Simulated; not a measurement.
# Li3Si6 at 9 levels of theory: results, times and hardware

Li3Si6 has 9 atoms, and is taken here as neutral and with spin multiplicity 2. A run at the CCSD(T)/def2-SVP level (135 basis functions) took 13 s, on 4 threads of an AMD EPYC 9R45 (Zen 5), building on an earlier run.

Neighbour distances: Si–Si 2.32 to 2.67 Å, Li–Si 2.45 to 2.62 Å. Single points, computed with an electronic-structure code. Settings: unrestricted; no search from other starts. Hardware for each run: 4 threads of an AMD EPYC 9R45 (Zen 5).

| Method | Basis | Energy (hartree) | Correlation energy (hartree) | Dipole (D) | Wall time | Notes |
| --- | --- | --- | --- | --- | --- | --- |
| BLYP-D4 | def2-TZVP (264 functions) | −1759.61566 | – | – | 3.4 s | started from an earlier run |
| PBE-D4 | def2-TZVP (264 functions) | −1758.70785 | – | 9.10 | 3.5 s | started from an earlier run; also forces |
| r²SCAN-D4 | def2-TZVP (264 functions) | −1759.44874 | – | – | 7.5 s | started from an earlier run |
| HF | STO-3G (69 functions) | −1735.63745 | – | – | 0.45 s |  |
| PBE0-D4 | def2-TZVP (264 functions) | −1758.85424 | – | – | 8.5 s | started from an earlier run |
| r²SCAN0-D4 | def2-TZVP (264 functions) | −1759.41375 | – | – | 13 s | started from an earlier run |
| r²SCANh-D4 | def2-TZVP (264 functions) | −1759.43424 | – | – | 11 s | started from an earlier run |
| MP2 | def2-TZVP (264 functions) | −1756.76395 | −0.83607 | – | 5.5 s | 30 frozen orbitals; started from an earlier run |
| CCSD(T) | def2-SVP (135 functions) | −1755.99648 | −0.67877 | – | 13 s | 30 frozen orbitals; started from an earlier run |

No ratio to PBE-D4/def2-TZVP is drawn for the higher levels, since the runs differ in settings.

The CCSD(T)/def2-SVP run was launched with `dft run in.yaml --threads 4 --pin off --events-out ev --progress --plain --max-ram 4787MiB`.

Each time is the wall time of a single run on a host shared with other jobs, which makes it rough. The program was a development build of December 2026, and later builds may differ in speed. The results hold for the settings shown, and need not be converged.
